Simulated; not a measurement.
# C2H2ClNS: results and run times by method

C2H2ClNS has 7 atoms, and is taken here with a charge of −1 and with spin multiplicity 2. A run at the MP2/x2c-TZVPPall level (205 basis functions) finished in 39 s, on 2 threads of an Arm Neoverse V1. Every run below took under ten minutes.

Neighbour distances include: C–Cl 1.74 Å, C–S 1.74 Å, C–N 1.21 Å, C–C 1.31 Å. Single points, run with an electronic-structure code. Hardware for each run: 2 threads of an Arm Neoverse V1.
- r²SCANh (aug-pcseg-2, 284 functions; unrestricted; also forces): 8.1 min; energy −990.43627 hartree
- MP2 (x2c-TZVPPall, 205 functions; no frozen orbitals; restricted open-shell): 39 s; energy −992.15461 hartree, correlation energy −1.28203 hartree

No ratio is drawn from the two times, since the runs differ in settings.

The MP2/x2c-TZVPPall run was launched with `dft run in.yaml --threads 2 --pin off --events-out ev --progress --plain --max-ram 4352MiB`.

Each time is the wall time of a single run on a shared host, where other jobs can slow it. The times of the program are those of a development build of December 2026. Unless noted, its times include a search for a lower state from other starts. The results hold for the settings shown, and need not be converged.
